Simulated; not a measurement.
# Timings for As4: PBE, PBE0 and more

As4 has 4 atoms, and is taken here with a charge of −1 and with spin multiplicity 2. A run at the PBE0-D4/def2-TZVPD level (216 basis functions) finished in 74 s, on 4 threads of an Arm Neoverse V2, building on an earlier run. Every run below took under five minutes.

Neighbour distances: As–As 2.46 Å. Single points, computed with an electronic-structure code. Settings: def2-TZVPD (216 functions); unrestricted; no search from other starts; started from an earlier run. Each one ran with 4 threads of an Arm Neoverse V2.

| Method | Energy (hartree) | Wall time |
| --- | --- | --- |
| PBE-D4 | −8942.29958 | 39 s |
| r²SCAN-D4 | −8943.58279 | 3.0 min |
| PBE0-D4 | −8942.53809 | 74 s |

No ratio to PBE-D4 is drawn for r²SCAN-D4 or PBE0-D4, because of a start from an earlier run. The highest filled level lies above zero in at least one run, where the extra charge is then held only by the finite basis.

The PBE0-D4 run was launched with `dft run in.yaml --threads 4 --pin off --events-out ev --progress --plain --max-ram 3916MiB`.

Each time is the wall time of a single run on a shared host, where other jobs can slow it. The program was a development build of December 2026, and later builds may differ in speed. The results hold for the settings shown, and need not be converged.
